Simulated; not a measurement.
# How long does HSE06 take for MoGe2As4?

The system is a slab of composition MoGe2As4. A run at the HSE06 level (7 atoms, 6×6×1 k mesh) finished in 11 min, on 4 threads of an AMD EPYC 9R45 (Zen 5).

Cell: 7 atoms, edges of 3.662, 3.662 and 43.751 Å, angles of 90°, 90° and 120°. Single points with forces, stress and bands on a path, computed with an electronic-structure code. Settings: no spin polarisation. Each run used 4 threads of an AMD EPYC 9R45 (Zen 5).
- PBE (plane waves to 420 eV with PAW; 12×12×1 mesh; also fields on a grid): 11 s; gap 0.49 eV, largest force 0.412 eV/Å
- r²SCAN (plane waves to 500 eV with PAW; 12×12×1 mesh; also fields on a grid): 14 s; gap 0.56 eV, largest force 0.001 eV/Å
- HSE06 (plane waves to 420 eV with PAW; 6×6×1 mesh): 11 min; gap 0.76 eV, largest force 0.147 eV/Å
- PBE0 (plane waves to 420 eV with PAW; 6×6×1 mesh): 9.7 min; gap 1.34 eV, largest force 0.122 eV/Å

No ratio to PBE is drawn for r²SCAN, HSE06 or PBE0, since the runs differ in settings.

Another structure of this composition, at the start: 7 atoms, edges of 3.688, 3.688 and 43.751 Å, angles of 90°, 90° and 120°. Relaxation of the atoms and part of the cell, run with an electronic-structure code. Settings: plane waves to 500 eV with PAW; a 12×12×1 k mesh; no spin polarisation. r²SCAN took 48 s on 4 threads of an AMD EPYC 9R45 (Zen 5). Result: gap 0.56 eV.

The HSE06 run was launched with `dft run input.yaml --threads 4 --pin off --max-ram 5529MiB --backend cpu --events-out ev --progress --plain --runs-dir out`.

Each time is the wall time of a single run on a shared host, where other jobs can slow it. The times of the program are those of a development build of December 2026. Gaps lie between the cell's highest filled and lowest empty level on the k mesh. The results hold for the settings shown, and need not be converged.
